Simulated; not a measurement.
# Sn3F5: results and run times by method

Sn3F5 has 8 atoms, and is taken here as neutral and with spin multiplicity 2. A run at the MP2/def2-TZVP level (305 basis functions) took 19 s, on 4 threads of an Intel Xeon Platinum 8375C (Ice Lake), building on an earlier run. Every run below took under five minutes.

Neighbour distances: Sn–Sn 3.14 to 3.42 Å, Sn–F 2.13 to 2.24 Å. Single points, computed with an electronic-structure code. Settings: unrestricted; no search from other starts. Each one ran with 4 threads of an Intel Xeon Platinum 8375C (Ice Lake).

| Method | Basis | Energy (hartree) | Correlation energy (hartree) | Wall time | Notes |
| --- | --- | --- | --- | --- | --- |
| PBE-D4 | def2-TZVP (305 functions) | −1142.19673 | – | 6.0 s | core potential; started from an earlier run |
| r²SCAN-D4 | def2-TZVP (305 functions) | −1142.69961 | – | 14 s | core potential; started from an earlier run |
| HF | STO-3G (106 functions) | −18380.16521 | – | 3.9 s |  |
| B3LYP-D4 | def2-TZVP (305 functions) | −1142.88350 | – | 16 s | core potential; started from an earlier run |
| PBE0-D4 | def2-TZVP (305 functions) | −1142.18802 | – | 19 s | core potential; started from an earlier run |
| B2PLYP | def2-TZVP (305 functions) | −1141.76377 | – | 72 s | 17 frozen orbitals; core potential; started from an earlier run; also forces |
| MP2 | def2-TZVP (305 functions) | −1139.92175 | −2.18998 | 19 s | 17 frozen orbitals; core potential; started from an earlier run |

No ratio to PBE-D4/def2-TZVP is drawn for the higher levels, because of different settings or a start from an earlier run.

The MP2/def2-TZVP run was launched with `dft run in.yaml --threads 4 --pin off --events-out ev --progress --plain --max-ram 6963MiB`.

Times are wall-clock times, each measured once on a shared host, where other jobs can slow it. The times of the program are those of a development build of December 2026. The results hold for the settings shown, and need not be converged.
